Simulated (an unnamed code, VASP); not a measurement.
# How long does HSE06 take for N?

The system is N in a periodic box. A run at the HSE06-D3(BJ) level (1 atom, 1×1×1 k mesh) took 2.7 s in the unnamed code, on one NVIDIA H100 GPU and 2 threads of an AMD EPYC 7R13 (Zen 3).

Cell: 1 atom, edges of 10.500, 11.000 and 11.500 Å, angles of 90°. Single points, run with the unnamed code. Settings: a 1×1×1 k mesh; spin-polarised. Each one ran with one NVIDIA H100 GPU and 2 threads of an AMD EPYC 7R13 (Zen 3).

| Method | Basis | Gap (eV) | Net moment (μB) | Wall time | Notes |
| --- | --- | --- | --- | --- | --- |
| LDA | PAW, 420 eV | 4.02 | 3.00 | 1.9 s | also forces |
| PBE | PAW, 420 eV | 4.17 | 3.00 | 2.3 s | also forces |
| r²SCAN | PAW, 500 eV | 5.73 | 3.00 | 5.7 s | also forces |
| HSE06-D3(BJ) | PAW, 420 eV | – | 3.00 | 2.7 s |  |

No ratio to PBE is drawn for r²SCAN or HSE06-D3(BJ), since the runs differ in settings.

The cell is the same as above. Single points with populations, run with VASP 6.6.1. Settings: plane waves to 400 eV with PAW (N); a 1×1×1 k mesh; spin-polarised; symmetry off; total moment held. Each run used 4 MPI ranks on an Intel Xeon 6975P-C (Granite Rapids).

| Method | Net moment (μB) | Notes |
| --- | --- | --- |
| PBE | 3.00 |  |
| r²SCAN+rVV10 | 3.00 |  |
| HSE06-D3(BJ) | 3.00 | PRECFOCK = Fast |

HSE06-D3(BJ) includes a first step with PBE.

Each step of the HSE06-D3(BJ) (VASP) run was launched with `mpirun -np 4 vasp_gam > vasp.out`.

Each time is the wall time of a single run on a host shared with other jobs, which makes it rough. Other jobs may have used the GPU too. The unnamed code was a development build of December 2026, and later builds may differ in speed. Gaps lie between the cell's highest filled and lowest empty level on the k mesh. Results belong to these settings; their convergence is not shown here.
